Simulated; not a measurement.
In2P: results and run times by method

In2P has 3 atoms, and is taken here with a charge of +1 and with spin multiplicity 1. A run at the PBE0-D4/def2-TZVP level (137 basis functions) needed 2.3 s, on 4 threads of an Arm Neoverse V1, building on an earlier run. Every run below took under ten seconds.

Neighbour distances: In–P 2.57 Å. Single points, run with an electronic-structure code. Settings: def2-TZVP (137 functions); no search from other starts; core potential; started from an earlier run. Each one ran with 4 threads of an Arm Neoverse V1.

Method     Energy (hartree)  HOMO–LUMO gap (eV)  Wall time
PBE-D4     −721.23747        –                   1.4 s
r²SCAN-D4  −721.47898        –                   3.1 s
PBE0-D4    −721.24426        1.07                2.3 s

No ratio to PBE-D4 is drawn for r²SCAN-D4 or PBE0-D4, because of a start from an earlier run.

The PBE0-D4 run was launched with:
    dft run in.yaml --threads 4 --pin off --events-out ev --progress --plain --max-ram 3916MiB

Each time is the wall time of a single run on a host shared with other jobs, which makes it rough. The times of the program are those of a development build of December 2026. Results belong to these settings; their convergence is not shown here.
